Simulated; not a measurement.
The cost of calculations on GaGe63

The system is a supercell of composition GaGe63 with a charge of +1 per cell. A run at the HSE06 level (64 atoms, 1×1×1 shifted k mesh) took 66 s, on one NVIDIA GB300 GPU and 8 threads of an Arm Neoverse V2. Every run below took under five minutes.

Cell: 64 atoms, edges of 11.351 Å, angles of 90°, 22.85 Å³ per atom. Single points with forces, populations and analysis of states, run with an electronic-structure code. Settings: a 1×1×1 shifted k mesh; no spin polarisation; symmetry off. Each one ran with one NVIDIA GB300 GPU and 8 threads of an Arm Neoverse V2.

Method  Basis        Gap (eV)  Largest force (eV/Å)  Wall time
r²SCAN  PAW, 500 eV  0.11      0.065                 7.8 s
HSE06   PAW, 420 eV  –         0.142                 66 s

No cost ratio is given, since the runs differ in settings. At one k point in this cell, the results of HSE06 may be off.

The HSE06 run was launched with:
    dft run in.yaml --threads 8 --pin off --max-ram 118750MiB --runs-dir r --events-out ev --progress --plain --backend cuda --devices 0,

Each time is the wall time of a single run on a host shared with other jobs, which makes it rough. Other jobs may have used the GPU too. The program was a development build of December 2026, and later builds may differ in speed. Gaps lie between the cell's highest filled and lowest empty level on the k mesh. The results hold for the settings shown, and need not be converged.
